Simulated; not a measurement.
# CH5Al2F at 2 levels of theory: results, times and hardware

CH5Al2F has 9 atoms, and is taken here as neutral and with spin multiplicity 1. A run at the r²SCAN-D4/def2-SVP level (89 basis functions) needed 2.9 s, on 1 thread of an Arm Neoverse V1. Every run below took under ten seconds.

Neighbour distances: Al–Al 2.70 Å, Al–F 1.69 Å, Al–H 1.68 Å, C–H 1.08 to 1.10 Å. No bond of normal length joins CH4 and Al2HF, which come within 2.72 Å. Single points, computed with an electronic-structure code. Hardware for each run: 1 thread of an Arm Neoverse V1.

| Method | Basis | Energy (hartree) | Wall time | Notes |
| --- | --- | --- | --- | --- |
| r²SCAN-D4 | def2-SVP (89 functions) | −625.36929 | 2.9 s | no search from other starts |
| HF | STO-3G (33 functions) | −616.21522 | 0.18 s |  |

No cost ratio is given, since the runs differ in settings.

The r²SCAN-D4/def2-SVP run was launched with `dft run input.yaml --threads 1 --pin off --max-ram 2610MiB --events-out events.jsonl --progress --plain --runs-dir runs`.

Each time is the wall time of a single run on a host shared with other jobs, which makes it rough. The times of the program are those of a development build of December 2026. Unless noted, its times include a search for a lower state from other starts. Results belong to these settings; their convergence is not shown here.
